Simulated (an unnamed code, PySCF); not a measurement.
# Timings for C2H10O2SSi2: r²SCAN, CCSD(T) and more

C2H10O2SSi2 (SMILES CS[SiH](C)O[SiH2]O) has 17 atoms, and is taken here as neutral and with spin multiplicity 1. A run at the CCSD(T)/def2-SVP level (160 basis functions) took 40 s in the unnamed code, on 4 threads of an Arm Neoverse V1.

Neighbour distances include: Si–S 2.17 Å, C–S 1.84 Å, Si–O 1.66 to 1.67 Å, Si–C 1.87 Å. Single points, run with the unnamed code. Each one ran with 4 threads of an Arm Neoverse V1.
- MP2 (def2-TZVPP, 390 functions; 19 frozen orbitals): 13 s; energy −1208.26830 hartree, correlation energy −1.25416 hartree
- CCSD(T) (def2-SVP, 160 functions; 19 frozen orbitals): 40 s; energy −1207.46625 hartree, correlation energy −1.09016 hartree

No cost ratio is given, since the runs differ in settings.

Another geometry was used too. Neighbour distances include: Si–S 2.16 Å, C–S 1.82 Å, Si–O 1.61 to 1.64 Å, Si–C 1.89 Å. NMR calculation with field gradients, run with PySCF 2.14.0 (with in-house routines). Settings: pcSseg-1 (190 functions); density fitting; PBE0. Result: mean C shielding 179.8 ppm, mean H shielding 29.10 ppm, HOMO–LUMO gap 7.64 eV.

Another geometry was used too. Neighbour distances include: Si–S 2.15 Å, C–S 1.82 Å, Si–O 1.61 to 1.63 Å, Si–C 1.89 Å. Single point, run with the unnamed code. Settings: def2-SVP (160 functions); no search from other starts. r²SCAN-D4 took 2.4 s on 4 threads of an Arm Neoverse V1. Result: energy −1209.33673 hartree.

The CCSD(T)/def2-SVP run was launched with `dft run input.yaml --threads 4 --pin off --max-ram 7830MiB --events-out events.jsonl --progress --plain --runs-dir runs`.

Times are wall-clock times, each measured once on a shared host, where other jobs can slow it. The times of the unnamed code are those of a development build of December 2026. Unless noted, its times include a search for a lower state from other starts. Results belong to these settings; their convergence is not shown here.
